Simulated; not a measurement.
# How long does r²SCAN take for CClFGe?

CClFGe has 4 atoms, and is taken here as neutral and with spin multiplicity 1. A run at the r²SCAN-D4/def2-SVP level (78 basis functions) finished in 5.8 s, on 1 thread of an Intel Xeon at 2.5 GHz (Skylake/Cascade Lake). Every run below took under ten seconds.

Neighbour distances: Ge–Cl 2.52 Å, Ge–C 1.81 Å, C–Cl 1.82 Å, C–F 1.34 Å. Single points, run with an electronic-structure code. Each run used 1 thread of an Intel Xeon at 2.5 GHz (Skylake/Cascade Lake).

| Method | Basis | Energy (hartree) | Wall time | Notes |
| --- | --- | --- | --- | --- |
| r²SCAN-D4 | def2-SVP (78 functions) | −2674.44978 | 5.8 s | no search from other starts |
| HF | STO-3G (37 functions) | −2641.66526 | 1.8 s |  |

No ratio is drawn from the two times, since the runs differ in settings. A busy host probably lengthened the run of r²SCAN-D4/def2-SVP.

The r²SCAN-D4/def2-SVP run was launched with `dft run input.yaml --threads 1 --pin off --max-ram 2610MiB --events-out events.jsonl --progress --plain --runs-dir runs`.

Each time is the wall time of a single run on a shared host, where other jobs can slow it. The times of the program are those of a development build of December 2026. Unless noted, its times include a search for a lower state from other starts. The results hold for the settings shown, and need not be converged.
